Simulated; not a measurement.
How long does CCSD(T) take for CH8AlFSi2?

CH8AlFSi2 (SMILES F[CH2][Al]([SiH3])[SiH3]) has 13 atoms, and is taken here as neutral and with spin multiplicity 1. A run at the CCSD(T)/def2-TZVPP level (300 basis functions) took 3.7 min, on 4 threads of an Arm Neoverse V2.

Neighbour distances include: Al–Si 2.46 Å, Al–C 1.99 Å, C–F 1.40 Å, Si–H 1.49 Å. Single points, computed with an electronic-structure code. Each run used 4 threads of an Arm Neoverse V2.

Method     Basis                       Energy (hartree)  Correlation energy (hartree)  HOMO–LUMO gap (eV)  Dipole (D)  Wall time  Notes
PBE-D4     def2-TZVPP (300 functions)  −963.63890        –                             3.25                1.23        2.6 s      also forces
r²SCAN-D4  def2-TZVPP (300 functions)  −964.07807        –                             3.69                1.32        4.7 s      also forces
B3LYP-D4   def2-TZVPP (300 functions)  −964.31819        –                             4.71                1.39        5.5 s      also forces
PBE0-D4    def2-TZVPP (300 functions)  −963.72831        –                             5.07                –           3.3 s
ωB97X-V    def2-TZVPP (300 functions)  −964.05148        –                             9.15                –           8.5 s
B2PLYP     def2-TZVPP (300 functions)  −963.76790        –                             –                   –           6.0 s      17 frozen orbitals
MP2        def2-QZVPP (564 functions)  −962.64311        −0.80884                      –                   –           27 s       17 frozen orbitals
CCSD(T)    def2-TZVPP (300 functions)  −962.65178        −0.84843                      –                   –           3.7 min    17 frozen orbitals

At the same numerical settings on the same kind of machine, r²SCAN-D4/def2-TZVPP took about 1.8 times as long as PBE-D4/def2-TZVPP, and B3LYP-D4/def2-TZVPP about 2.1 times. No ratio to PBE-D4/def2-TZVPP is drawn for the other higher levels, since the runs differ in settings.

The CCSD(T)/def2-TZVPP run was launched with:
    dft run in.yaml --threads 4 --pin off --events-out ev --progress --plain --max-ram 10444MiB

Times are wall-clock times, each measured once on a host shared with other jobs, which makes it rough. The program was a development build of December 2026, and later builds may differ in speed. Unless noted, its times include a search for a lower state from other starts. Results belong to these settings; their convergence is not shown here.
